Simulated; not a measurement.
Y2FeSi2 at 2 levels of theory: results, times and hardware

The system is a crystal of composition Y2FeSi2. A run at the r²SCAN level (5 atoms, 6×6×6 k mesh) finished in 2.0 min, on 1 thread of an Arm Neoverse V1. Every run below took under five minutes.

Starting cell: 5 atoms, space group Immm, edges of 5.612 Å, angles of 137.3°, 118.7° and 77.6°, 20.47 Å³ per atom. Relaxation of cell and atoms, computed with an electronic-structure code. Further output: populations. Settings: plane waves to 420 eV with PAW; a 6×6×6 k mesh; spin-polarised. PBEsol took 3.8 min on 1 thread of an Intel Xeon Platinum 8488C (Sapphire Rapids). Result: relaxed volume 18.13 Å³/atom, no gap.

Another cell: 5 atoms, space group Immm, edges of 5.666 Å, angles of 137.4°, 118.8° and 77.5°, 21.01 Å³ per atom. Single point with forces, stress and populations, computed with an electronic-structure code. Settings: plane waves to 500 eV with PAW; a 6×6×6 k mesh; spin-polarised. r²SCAN took 2.0 min on 1 thread of an Arm Neoverse V1. Result: no gap, pressure −4.9 GPa, largest force 0.781 eV/Å, net moment 1.97 μB.

The forces show that the atoms are well away from equilibrium.

The r²SCAN run was launched with:
    dft run input.yaml --threads 1 --pin off --max-ram 2560MiB --backend cpu --events-out ev --progress --plain --runs-dir out

Times are wall-clock times, each measured once on a shared host, where other jobs can slow it. The times of the program are those of a development build of December 2026. With spin, its times can include a search for a lower state. Some runs may not have reached the lowest state. Results belong to these settings; their convergence is not shown here.
